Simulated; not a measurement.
How long does CCSD(T) take for CH4KNO?

CH4KNO (SMILES C=N.[OH][K]) has 8 atoms, and is taken here as neutral and with spin multiplicity 1. A run at the CCSD(T)/pcseg-1 level (86 basis functions) took 11 s, on 1 thread of an Intel Xeon at 2.7 GHz. Every run below took under a minute.

Neighbour distances include: K–O 2.21 Å, C–N 1.26 Å, O–H 0.95 Å, N–H 1.02 Å. No bond of normal length joins KHO and CH3N, which come within 2.37 Å. Single points, run with an electronic-structure code. Settings: pcseg-1 (86 functions). Hardware for each run: 1 thread of an Intel Xeon at 2.7 GHz.

Method      Energy (hartree)  Correlation energy (hartree)  Wall time  Notes
PBE-D3(BJ)  −769.88974        –                             2.2 s
revPBE      −770.14938        –                             3.6 s
B97M-V      −770.08621        –                             17 s
HF          −768.50908        –                             2.0 s
B3LYP       −770.32100        –                             4.2 s
HSE06       −769.90943        –                             4.8 s
ωB97M-V     −770.19311        –                             16 s
B2PLYP      −769.96101        –                             6.6 s      8 frozen orbitals
MP2         −769.14134        −0.63227                      2.3 s      8 frozen orbitals
RPA@PBE     −769.45478        −0.97928                      7.2 s      8 frozen orbitals
CCSD(T)     −769.19295        −0.68387                      11 s       8 frozen orbitals

With matching settings and hardware, B97M-V took about 7.4 times as long as PBE-D3(BJ), ωB97M-V about 7.0 times and B2PLYP about 3.0 times. No ratio to PBE-D3(BJ) is drawn for MP2, RPA@PBE or CCSD(T), because of different settings or searches for a lower state. MP2 gives 92 % of the correlation energy of CCSD(T).

The CCSD(T) run was launched with:
    dft run run.yaml --threads 1 --pin off --max-ram 2610MiB --events-out events.jsonl --progress --plain --runs-dir runs

Times are wall-clock times, each measured once on a host shared with other jobs, which makes it rough. The program was a development build of December 2026, and later builds may differ in speed. Unless noted, its times include a search for a lower state from other starts. Results belong to these settings; their convergence is not shown here.
